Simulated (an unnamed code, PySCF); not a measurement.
# How long does CCSD(T) take for C3H8BN?

C3H8BN (SMILES C=CCBN) has 13 atoms, and is taken here as neutral and with spin multiplicity 1. A run at the CCSD(T)/def2-SVP level (110 basis functions) needed 14 s in the unnamed code, on 2 threads of an Intel Xeon at 2.7 GHz.

Neighbour distances include: C–C 1.32 to 1.50 Å, B–N 1.38 Å, B–C 1.60 Å, N–H 1.01 Å. NMR calculations, computed with PySCF 2.14.0 (with in-house routines). Settings: density fitting. Hardware for each run: 1 thread of an Arm Neoverse V1.

| Method | Basis | Mean C shielding (ppm) | Mean H shielding (ppm) | HOMO–LUMO gap (eV) | Notes |
| --- | --- | --- | --- | --- | --- |
| OLYP | pcJ-1 (215 functions) | 86.5 | 27.51 | 5.16 | continuum solvent, water; also field gradients |
| CAM-B3LYP | 6-31++G** (138 functions) | 105.5 | 27.74 | 8.57 |  |
| PBE0 | pcSseg-1 (125 functions) | 87.8 | 27.57 | 7.17 | also field gradients |

No ratio to OLYP/pcJ-1 is drawn for CAM-B3LYP/6-31++G** or PBE0/pcSseg-1, since the runs differ in settings.

Another geometry was used too. Neighbour distances include: C–C 1.35 to 1.50 Å, B–N 1.40 Å, B–C 1.60 Å, N–H 1.02 Å. Single points, run with the unnamed code. Each run used 2 threads of an Intel Xeon at 2.7 GHz.

| Method | Basis | Energy (hartree) | Correlation energy (hartree) | Wall time | Notes |
| --- | --- | --- | --- | --- | --- |
| MP2 | def2-TZVPP (267 functions) | −198.31287 | −0.81828 | 9.6 s | 5 frozen orbitals |
| CCSD(T) | def2-SVP (110 functions) | −198.02660 | −0.75085 | 14 s | 5 frozen orbitals |

No cost ratio is given, since the runs differ in settings.

Another geometry was used too. Neighbour distances include: C–C 1.32 to 1.49 Å, B–N 1.38 Å, B–C 1.60 Å, N–H 1.01 Å. Single point, computed with the unnamed code. Settings: def2-SVP (110 functions); no search from other starts. r²SCAN-D4 took 2.7 s on 2 threads of an Intel Xeon at 2.7 GHz. Result: energy −198.48143 hartree.

The CCSD(T)/def2-SVP run was launched with `dft run input.yaml --threads 2 --pin off --max-ram 4350MiB --events-out events.jsonl --progress --plain --runs-dir runs`.

Times are wall-clock times, each measured once on a host shared with other jobs, which makes it rough. The unnamed code was a development build of December 2026, and later builds may differ in speed. Unless noted, its times include a search for a lower state from other starts. Results belong to these settings; their convergence is not shown here.
